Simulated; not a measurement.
# SrIr2P2: results and run times by method

The system is a crystal of composition SrIr2P2. A run at the r²SCAN level (15 atoms, 6×6×6 k mesh) took 3.3 min, on 4 threads of an Intel Xeon 6975P-C (Granite Rapids). Every run below took under five minutes.

Cell: 15 atoms, space group P3_221, edges of 6.771, 6.771 and 7.142 Å, angles of 90°, 90° and 120°, 18.90 Å³ per atom. Single points with forces, stress, bands on a path, DOS, populations and fields on a grid, run with an electronic-structure code. Settings: a 6×6×6 k mesh; no spin polarisation. Hardware for each run: 4 threads of an Intel Xeon 6975P-C (Granite Rapids).

| Method | Basis | Gap (eV) | Pressure (GPa) | Largest force (eV/Å) | Wall time |
| --- | --- | --- | --- | --- | --- |
| PBE | PAW, 420 eV | 0.40 | 0.0 | 0.003 | 2.2 min |
| PBEsol | PAW, 420 eV | 0.40 | −4.8 | 0.114 | 2.2 min |
| r²SCAN | PAW, 500 eV | 0.46 | −2.6 | 0.120 | 3.3 min |

No ratio to PBE is drawn for r²SCAN, since the runs differ in settings.

The r²SCAN run was launched with `dft run input.yaml --threads 4 --pin off --max-ram 9216MiB --backend cpu --events-out ev --progress --plain --runs-dir out`.

Times are wall-clock times, each measured once on a host shared with other jobs, which makes it rough. The program was a development build of December 2026, and later builds may differ in speed. Gaps are read on the k mesh, which can miss the band edges. Results belong to these settings; their convergence is not shown here.
